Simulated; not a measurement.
C6Ge: results and run times by method

C6Ge has 7 atoms, and is taken here as neutral and with spin multiplicity 1. A run at the B2PLYP/def2-TZVP level (234 basis functions) took 6.5 s, on 4 threads of an Arm Neoverse V1, building on an earlier run. Every run below took under ten seconds.

Neighbour distances: Ge–C 1.96 to 2.00 Å, C–C 1.31 to 1.88 Å. Single points, computed with an electronic-structure code. Settings: def2-TZVP (234 functions); no search from other starts. Hardware for each run: 4 threads of an Arm Neoverse V1.

Method   Energy (hartree)  HOMO–LUMO gap (eV)  Wall time  Notes
PBE-D4   −2304.82621       1.23                2.4 s      started from an earlier run
PBE0-D4  −2304.86028       3.04                3.9 s
B2PLYP   −2304.83809       –                   6.5 s      15 frozen orbitals; started from an earlier run

No ratio to PBE-D4 is drawn for PBE0-D4 or B2PLYP, because of different settings or a start from an earlier run.

The B2PLYP run was launched with:
    dft run in.yaml --threads 4 --pin off --events-out ev --progress --plain --max-ram 4787MiB

Each time is the wall time of a single run on a shared host, where other jobs can slow it. The times of the program are those of a development build of December 2026. The results hold for the settings shown, and need not be converged.
